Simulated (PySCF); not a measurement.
# C6H9N3O5S: results and run times by method

C6H9N3O5S (SMILES CN(C)S(=O)(=O)Oc1c[nH]c(=O)[nH]c1=O) has 24 atoms, and is taken here as neutral and with spin multiplicity 1. An NMR calculation at the B3LYP/pcSseg-1 level (307 basis functions) finished in 4.3 min in PySCF, on 1 thread of an AMD EPYC 9R14 (Zen 4). Every run below took under ten minutes.

Neighbour distances include: S–O 1.42 to 1.65 Å, N–S 1.64 Å, C–O 1.20 to 1.36 Å, C–N 1.36 to 1.45 Å. NMR calculations, computed with PySCF 2.14.0 (with in-house routines). Settings: pcSseg-1 (307 functions); density fitting. Each one ran with 1 thread of an AMD EPYC 9R14 (Zen 4).
- PBE: 8.0 min; mean C shielding 73.3 ppm, mean H shielding 27.36 ppm, HOMO–LUMO gap 3.59 eV
- B3LYP: 4.3 min; mean C shielding 69.9 ppm, mean H shielding 27.52 ppm, HOMO–LUMO gap 5.25 eV
- PBE0: 3.9 min; mean C shielding 75.8 ppm, mean H shielding 27.39 ppm, HOMO–LUMO gap 5.66 eV

No ratio to PBE is drawn for B3LYP or PBE0, because of possibly different loads on the hosts. A busy host probably lengthened the runs of PBE, B3LYP and PBE0.

Each time is the wall time of a single run on a host shared with other jobs, which makes it rough. The results hold for the settings shown, and need not be converged.
